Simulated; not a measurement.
# Timings for C2CuNO: PBE, PBE0 and more

C2CuNO has 5 atoms, and is taken here as neutral and with spin multiplicity 3, which need not be its ground state. A run at the PBE0-D4/def2-TZVP level (169 basis functions) finished in 25 s, on 4 threads of an AMD EPYC 7B13 (Zen 3). Every run below took under a minute.

Neighbour distances: Cu–C 1.84 to 1.87 Å, C–O 1.13 Å, C–N 1.16 Å. Single points, run with an electronic-structure code. Settings: def2-TZVP (169 functions); unrestricted; no search from other starts. Each one ran with 4 threads of an AMD EPYC 7B13 (Zen 3).
- PBE-D4 (started from an earlier run): 8.5 s; energy −1846.20134 hartree
- r²SCAN-D4 (started from an earlier run): 34 s; energy −1846.55157 hartree
- PBE0-D4: 25 s; energy −1846.18378 hartree

No ratio to PBE-D4 is drawn for r²SCAN-D4 or PBE0-D4, because of different settings or a start from an earlier run.

The PBE0-D4 run was launched with `dft run in.yaml --threads 4 --pin off --events-out ev --progress --plain --max-ram 3916MiB`.

Each time is the wall time of a single run on a shared host, where other jobs can slow it. The times of the program are those of a development build of December 2026. The results hold for the settings shown, and need not be converged.
